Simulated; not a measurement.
# Timings for C2H4Li2: r²SCAN and PBE0

C2H4Li2 has 8 atoms, and is taken here as neutral and with spin multiplicity 3, which need not be its ground state. A run at the PBE0/def2-TZVPD level (144 basis functions) finished in 14 s, on 1 thread of an Arm Neoverse V2. Every run below took under a minute.

Neighbour distances include: C–C 1.35 Å, Li–C 2.12 to 2.29 Å, Li–Li 2.32 Å, C–H 1.10 to 1.11 Å. Single point, run with an electronic-structure code. Settings: def2-TZVPD (144 functions); unrestricted. PBE0 took 14 s on 1 thread of an Arm Neoverse V2. Result: energy −93.38360 hartree.

Another geometry was used too. Neighbour distances include: C–C 1.34 Å, Li–C 2.11 to 2.48 Å, Li–Li 2.24 Å, C–H 1.09 to 1.10 Å. Single point, run with an electronic-structure code. Settings: def2-SVP (66 functions); unrestricted; no search from other starts. r²SCAN-D4 took 5.1 s on 1 thread of an Arm Neoverse V2. Result: energy −93.35065 hartree.

The PBE0/def2-TZVPD run was launched with `dft run input.yaml --threads 1 --pin off --max-ram 2610MiB --events-out events.jsonl --progress --plain --runs-dir runs`.

Times are wall-clock times, each measured once on a shared host, where other jobs can slow it. The times of the program are those of a development build of December 2026. Unless noted, its times include a search for a lower state from other starts. The results hold for the settings shown, and need not be converged.
